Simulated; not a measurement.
Timings for CH3Cl3SeTi: BLYP, CCSD(T) and more

CH3Cl3SeTi (SMILES C[Se][Ti]([Cl])([Cl])[Cl]) has 9 atoms, and is taken here as neutral and with spin multiplicity 1. A run at the CCSD(T)/def2-TZVPP level (311 basis functions) needed 27 s, on one NVIDIA H100 GPU and 2 threads of an AMD EPYC 7R13 (Zen 3).

Neighbour distances: Ti–Se 2.37 Å, C–Se 1.96 Å, Ti–Cl 2.17 to 2.18 Å, C–H 1.09 Å. Single points, computed with an electronic-structure code. Each one ran with one NVIDIA H100 GPU and 2 threads of an AMD EPYC 7R13 (Zen 3).

Method        Basis                       Energy (hartree)  Correlation energy (hartree)  HOMO–LUMO gap (eV)  Dipole (D)  Wall time  Notes
BLYP-D4       def2-TZVPP (311 functions)  −4671.92218       –                             2.04                –           14 s
revPBE-D4     def2-TZVPP (311 functions)  −4671.32521       –                             2.08                –           13 s
B97M-V        def2-TZVPP (311 functions)  −4670.84901       –                             2.42                –           18 s
r²SCAN-D4     def2-TZVPP (311 functions)  −4671.71162       –                             2.35                2.13        17 s       also forces
CAM-B3LYP-D4  def2-TZVPP (311 functions)  −4672.01504       –                             6.30                –           17 s
HSE06-D4      def2-TZVPP (311 functions)  −4670.83358       –                             3.25                –           15 s
PBE0-D4       def2-TZVPP (311 functions)  −4670.86424       –                             4.02                –           12 s
PBE-QIDH      def2-TZVPP (311 functions)  −4670.17109       –                             –                   –           17 s       30 frozen orbitals
MP2           def2-QZVPP (539 functions)  −4668.62372       −1.87967                      –                   –           19 s       30 frozen orbitals
RPA@PBE       def2-TZVPP (311 functions)  −4668.82485       −2.31583                      –                   –           19 s       30 frozen orbitals
CCSD(T)       def2-TZVPP (311 functions)  −4668.23184       −1.59041                      –                   –           27 s       30 frozen orbitals

No ratio to BLYP-D4/def2-TZVPP is drawn for the higher levels, because of different settings or a GPU on a shared host. A busy host probably lengthened several of these runs.

The CCSD(T)/def2-TZVPP run was launched with:
    dft run in.yaml --threads 2 --pin off --events-out ev --progress --plain --max-ram 32768MiB --backend cuda --devices 0, --max-vram 18GiB

Times are wall-clock times, each measured once on a host shared with other jobs, which makes it rough. Other jobs may have used the GPU too. The times of the program are those of a development build of December 2026. Unless noted, its times include a search for a lower state from other starts. The results hold for the settings shown, and need not be converged.
